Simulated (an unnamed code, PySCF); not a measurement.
# What r²SCAN and CCSD(T) cost for C3H7GeNO2

C3H7GeNO2 (SMILES C[C](=O)[GeH2][NH]C=O) has 14 atoms, and is taken here as neutral and with spin multiplicity 1. A run at the CCSD(T)/def2-SVP level (151 basis functions) needed 83 s in the unnamed code, on 2 threads of an Intel Xeon at 2.7 GHz.

Neighbour distances include: Ge–N 1.87 Å, Ge–C 2.01 Å, C–O 1.20 to 1.22 Å, C–N 1.35 Å. Single points, run with the unnamed code. Each run used 2 threads of an Intel Xeon at 2.7 GHz.

| Method | Basis | Energy (hartree) | Correlation energy (hartree) | Wall time | Notes |
| --- | --- | --- | --- | --- | --- |
| MP2 | def2-TZVPP (332 functions) | −2398.77644 | −1.40877 | 20 s | 15 frozen orbitals |
| CCSD(T) | def2-SVP (151 functions) | −2397.95963 | −1.23587 | 83 s | 15 frozen orbitals |

No cost ratio is given, since the runs differ in settings.

Neighbour distances include: Ge–N 1.87 Å, Ge–C 2.01 Å, C–O 1.20 to 1.22 Å, C–N 1.35 Å. TDDFT calculation with polarisability, computed with PySCF 2.14.0 (with in-house routines). Settings: def2-SVPD (220 functions); density fitting; continuum solvent, benzene; ωB97X-D (6 singlets). Result: lowest singlet excitation 3.70 eV, HOMO–LUMO gap 9.41 eV.

Another geometry was used too. Neighbour distances include: Ge–N 1.88 Å, Ge–C 2.04 Å, C–O 1.20 to 1.22 Å, C–N 1.33 Å. Single point, run with the unnamed code. Settings: def2-SVP (151 functions); no search from other starts. r²SCAN-D4 took 2.9 s on 2 threads of an Intel Xeon at 2.7 GHz. Result: energy −2400.06307 hartree.

The CCSD(T)/def2-SVP run was launched with `dft run input.yaml --threads 2 --pin off --max-ram 5220MiB --events-out events.jsonl --progress --plain --runs-dir runs`.

Times are wall-clock times, each measured once on a shared host, where other jobs can slow it. The times of the unnamed code are those of a development build of December 2026. Unless noted, its times include a search for a lower state from other starts. Results belong to these settings; their convergence is not shown here.
